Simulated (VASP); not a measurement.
How long does r²SCAN take for Na3VH6O7?

The system is a crystal of composition Na3VH6O7. A run at the r²SCAN level (17 atoms, 5×5×5 k mesh) needed 17 min in VASP, with 1 MPI rank on an Intel Xeon Platinum 8488C (Sapphire Rapids).

Cell: 17 atoms, space group R3, edges of 5.589 Å, angles of 100°, 9.73 Å³ per atom. Single points with forces and stress, run with VASP 6.6.1. Settings: a 5×5×5 k mesh; no spin polarisation.

Method  Basis                            Gap (eV)  Pressure (GPa)  Largest force (eV/Å)  Wall time  Hardware                                                 Notes
LDA     PAW (H, Na_pv, O, V_sv), 520 eV  3.91      −4.6            0.501                 3.0 min    1 MPI rank, AMD EPYC 9R14 (Zen 4)                        also field gradients
PBE     PAW (H, Na_pv, O, V_sv), 600 eV  3.98      0.7             0.136                 3.6 min    1 MPI rank, AMD EPYC 9R14 (Zen 4)
r²SCAN  PAW (H, Na_pv, O, V_sv), 520 eV  4.36      −3.0            0.365                 17 min     1 MPI rank, Intel Xeon Platinum 8488C (Sapphire Rapids)  also field gradients

No ratio to PBE is drawn for r²SCAN, since the runs differ in hardware and settings. The gap is 0.45 eV wider with r²SCAN than with LDA. The time of r²SCAN includes a first step with PBE, which took 4.6 min.

Each step of the r²SCAN run was launched with:
    mpirun -np 1 vasp_std > vasp.out

Times are wall-clock times, each measured once on a host shared with other jobs, which makes it rough. Gaps are read on the k mesh, which can miss the band edges. The results hold for the settings shown, and need not be converged.
